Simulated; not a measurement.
Timings for V2S4: PBE, RPA@PBE and more

V2S4 has 6 atoms, and is taken here with a charge of −1 and with spin multiplicity 2. A run at the RPA@PBE/def2-TZVPD level (280 basis functions) needed 23 s, on 4 threads of an Arm Neoverse V2, building on an earlier run.

Neighbour distances: V–V 1.93 Å, V–S 2.11 to 2.45 Å, S–S 2.16 Å. Single points, computed with an electronic-structure code. Settings: unrestricted; no search from other starts. Each one ran with 4 threads of an Arm Neoverse V2.

Method     Basis                       Energy (hartree)  Correlation energy (hartree)  Wall time  Notes
PBE-D4     def2-TZVPD (280 functions)  −3479.98523       –                             17 s       started from an earlier run; also forces
r²SCAN-D4  def2-TZVPD (280 functions)  −3480.90274       –                             98 s       started from an earlier run
HF         STO-3G (72 functions)       −3438.92267       –                             2.6 s
BHLYP-D4   def2-TZVPD (280 functions)  −3480.86722       –                             67 s       started from an earlier run
LC-ωPBE    def2-TZVPD (280 functions)  −3480.11878       –                             56 s       started from an earlier run
PBE0-D4    def2-TZVPD (280 functions)  −3480.04059       –                             60 s       started from an earlier run
MP2        def2-TZVPD (280 functions)  −3477.42341       −1.39384                      51 s       30 frozen orbitals; started from an earlier run
RPA@PBE    def2-TZVPD (280 functions)  −3478.27667       −2.65054                      23 s       30 frozen orbitals; started from an earlier run

No ratio to PBE-D4/def2-TZVPD is drawn for the higher levels, since the runs differ in settings. The highest filled level lies above zero in at least one run, where the extra charge is then held only by the finite basis. ⟨S²⟩ of the unrestricted determinant reaches 4.09, against 0.75 for a pure spin state.

The RPA@PBE/def2-TZVPD run was launched with:
    dft run in.yaml --threads 4 --pin off --events-out ev --progress --plain --max-ram 4787MiB

Each time is the wall time of a single run on a shared host, where other jobs can slow it. The times of the program are those of a development build of December 2026. Results belong to these settings; their convergence is not shown here.
